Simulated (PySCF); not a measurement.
# How long does PBE0 take for C6H14BN?

C6H14BN (SMILES CN(C)B1CCCC1) has 22 atoms, and is taken here as neutral and with spin multiplicity 1. An NMR calculation at the PBE0/pcSseg-1 level (206 basis functions) took 98 s in PySCF, on 1 thread of an Intel Xeon at 2.5 GHz. Every run below took under five minutes.

Neighbour distances include: C–N 1.44 Å, B–N 1.40 Å, C–C 1.53 to 1.54 Å, B–C 1.59 Å. NMR calculations, computed with PySCF 2.14.0 (with in-house routines). Settings: pcSseg-1 (206 functions); density fitting. Hardware for each run: 1 thread of an Intel Xeon at 2.5 GHz.

| Method | Mean C shielding (ppm) | Mean H shielding (ppm) | HOMO–LUMO gap (eV) | Wall time | Notes |
| --- | --- | --- | --- | --- | --- |
| CAM-B3LYP | 151.7 | 29.52 | 10.36 | 2.2 min |  |
| PBE0 | 153.9 | 29.39 | 7.80 | 98 s | continuum solvent, water |

No ratio is drawn from the two times, since the runs differ in settings.

Each time is the wall time of a single run on a host shared with other jobs, which makes it rough. Results belong to these settings; their convergence is not shown here.
